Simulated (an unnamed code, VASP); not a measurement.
# The cost of calculations on BaTl2I4

The system is a crystal of composition BaTl2I4. A relaxation of cell and atoms at the r²SCAN+rVV10 level (7 atoms, 4×4×4 k mesh) took 61 min in VASP, with 1 MPI rank on an AMD EPYC (Zen 5).

Starting cell: 7 atoms, space group I4/mmm, edges of 7.104 Å, angles of 109°, 109° and 110.4°, 39.42 Å³ per atom. Relaxation of cell and atoms, computed with VASP 6.6.1. Settings: plane waves to 550 eV with PAW (Ba_sv, I, Tl_d); a 4×4×4 k mesh; no spin polarisation. r²SCAN+rVV10 took 61 min with 1 MPI rank on an AMD EPYC (Zen 5). Result: relaxed volume 41.29 Å³/atom, gap 1.90 eV.

The time of r²SCAN+rVV10 includes a first relaxation with PBE, which took 9.6 min.

Starting cell: 7 atoms, space group I422, edges of 7.450 Å, angles of 104°, 104° and 121.1°, 44.06 Å³ per atom. Relaxation of cell and atoms, run with the unnamed code. Settings: plane waves to 420 eV with PAW; a 4×4×4 k mesh; no spin polarisation; PBEsol. Result: relaxed volume 39.42 Å³/atom, gap 1.38 eV.

Each step of the r²SCAN+rVV10 run was launched with `mpirun -np 1 vasp_std > vasp.out`.

Each time is the wall time of a single run on a shared host, where other jobs can slow it. Gaps are read on the k mesh, which can miss the band edges. The results hold for the settings shown, and need not be converged.
